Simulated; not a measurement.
Co3Ge at 2 levels of theory: results, times and hardware

The system is a crystal of composition Co3Ge. A relaxation of cell and atoms at the r²SCAN level (4 atoms, 12×12×12 k mesh) finished in 4.5 min, on 1 thread of an Arm Neoverse V2. Every run below took under five minutes.

Starting cell: 4 atoms, space group Pm-3m, edges of 3.592 Å, angles of 90°, 11.58 Å³ per atom. Relaxation of cell and atoms, computed with an electronic-structure code. Further output: populations. Settings: plane waves to 500 eV with PAW; a 12×12×12 k mesh; spin-polarised. r²SCAN took 4.5 min on 1 thread of an Arm Neoverse V2. Result: relaxed volume 11.61 Å³/atom, no gap, net moment 4.83 μB.

Starting cell: 4 atoms, space group Pm-3m, edges of 3.350 Å, angles of 90°, 9.40 Å³ per atom. Relaxation of cell and atoms, computed with an electronic-structure code. Further output: populations. Settings: plane waves to 420 eV with PAW; a 6×6×6 k mesh; spin-polarised. PBEsol took 21 s on 1 thread of an Intel Xeon 6975P-C (Granite Rapids). Result: relaxed volume 10.72 Å³/atom, no gap, net moment 1.37 μB.

The r²SCAN run was launched with:
    dft run input.yaml --threads 1 --pin off --max-ram 2560MiB --backend cpu --events-out ev --progress --plain --runs-dir out

Times are wall-clock times, each measured once on a host shared with other jobs, which makes it rough. The program was a development build of December 2026, and later builds may differ in speed. With spin, its times can include a search for a lower state. Some runs may not have reached the lowest state. Results belong to these settings; their convergence is not shown here.
